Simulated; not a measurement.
# How long does HSE06 take for CoSi128?

The system is a supercell of composition CoSi128 with a charge of +1 per cell. A run at the HSE06 level (129 atoms, 1×1×1 shifted k mesh) finished in 2.2 min, on one NVIDIA GB200 GPU and 8 threads of an Arm Neoverse V2. Every run below took under five minutes.

Cell: 129 atoms, edges of 15.366 Å, angles of 60°, 19.89 Å³ per atom. Single point with forces, populations and analysis of states, run with an electronic-structure code. Settings: plane waves to 420 eV with PAW; a 1×1×1 shifted k mesh; spin-polarised; symmetry off. HSE06 took 2.2 min on one NVIDIA GB200 GPU and 8 threads of an Arm Neoverse V2. Result: largest force 0.325 eV/Å.

At one k point in this cell, the results of HSE06 may be off.

Starting cell: 129 atoms, edges of 15.366 Å, angles of 60°, 19.89 Å³ per atom. Its atoms' positions may differ from those above. Relaxation of the atoms, run with an electronic-structure code. Further output: populations. Settings: plane waves to 420 eV with PAW; a 1×1×1 shifted k mesh; spin-polarised; symmetry off. PBEsol took 10 s on one NVIDIA GB200 GPU and 8 threads of an Arm Neoverse V2. Result: gap 0.16 eV, net moment 2.00 μB.

The HSE06 run was launched with `dft run in.yaml --threads 8 --pin off --max-ram 118750MiB --runs-dir r --events-out ev --progress --plain --backend cuda --devices 0, --max-vram 170GiB`.

Times are wall-clock times, each measured once on a shared host, where other jobs can slow it. Other jobs may have used the GPU too. The program was a development build of December 2026, and later builds may differ in speed. With spin, its times can include a search for a lower state. Gaps lie between the cell's highest filled and lowest empty level on the k mesh. Results belong to these settings; their convergence is not shown here.
